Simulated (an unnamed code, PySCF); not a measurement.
# What r²SCAN cost for C3H8O2Si

C3H8O2Si (SMILES C=CO[SiH2]OC) has 14 atoms, and is taken here as neutral and with spin multiplicity 1. An NMR calculation at the PBE0/pcSseg-1 level (149 basis functions) finished in PySCF.

Neighbour distances include: Si–O 1.62 to 1.63 Å, C–O 1.35 to 1.40 Å, C–C 1.32 Å, Si–H 1.45 to 1.46 Å. Single points, computed with the unnamed code. Each one ran with 2 threads of an Intel Xeon at 2.7 GHz.
- r²SCAN-D4 (def2-SVP, 128 functions; no search from other starts): 2.5 s; energy −558.63050 hartree
- HF (STO-3G, 42 functions): 0.32 s; energy −550.14875 hartree

No ratio is drawn from the two times, since the runs differ in settings.

Another geometry was used too. Neighbour distances include: Si–O 1.61 to 1.62 Å, C–O 1.34 to 1.39 Å, C–C 1.32 Å, Si–H 1.47 Å. NMR calculation with field gradients and fields on a grid, run with PySCF 2.14.0 (with in-house routines). Settings: pcSseg-1 (149 functions); density fitting; PBE0. Result: mean C shielding 87.0 ppm, mean H shielding 27.05 ppm, HOMO–LUMO gap 7.29 eV.

The r²SCAN-D4/def2-SVP run was launched with `dft run input.yaml --threads 2 --pin off --max-ram 4350MiB --events-out events.jsonl --progress --plain --runs-dir runs`.

Each time is the wall time of a single run on a host shared with other jobs, which makes it rough. The times of the unnamed code are those of a development build of December 2026. Unless noted, its times include a search for a lower state from other starts. Results belong to these settings; their convergence is not shown here.
